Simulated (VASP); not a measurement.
Rb2NCl6 at 2 levels of theory: results, times and hardware

The system is a crystal of composition Rb2NCl6. A run at the r²SCAN level (9 atoms, 5×5×5 k mesh) finished in 6.8 min in VASP, with 1 MPI rank on an Intel Xeon Platinum 8488C (Sapphire Rapids). Every run below took under ten minutes.

Cell: 9 atoms, space group Fm-3m, edges of 6.871 Å, angles of 60°, 25.48 Å³ per atom. Single point with forces, stress and fields on a grid, run with VASP 6.6.1. Settings: plane waves to 660 eV with PAW (Cl, N, Rb_sv); a 5×5×5 k mesh; no spin polarisation. r²SCAN took 6.8 min with 1 MPI rank on an Intel Xeon Platinum 8488C (Sapphire Rapids). Result: no gap, pressure −2.1 GPa, largest force 0.706 eV/Å.

The forces show that the atoms are well away from equilibrium. The time of r²SCAN includes a first step with PBE, which took 1.7 min.

Another cell: 9 atoms, space group Fm-3m, edges of 7.026 Å, angles of 60°, 27.25 Å³ per atom. Single point with forces, stress and fields on a grid, run with VASP 6.6.1. Settings: plane waves to 600 eV with PAW (Cl, N, Rb_sv); a 6×6×6 k mesh; no spin polarisation. PBEsol took 2.9 min with 1 MPI rank on an Intel Xeon. Result: no gap, pressure −4.5 GPa, largest force 1.075 eV/Å.

The forces show that the atoms are well away from equilibrium.

Each step of the r²SCAN run was launched with:
    mpirun -np 1 vasp_std > vasp.out

Times are wall-clock times, each measured once on a host shared with other jobs, which makes it rough. The results hold for the settings shown, and need not be converged.
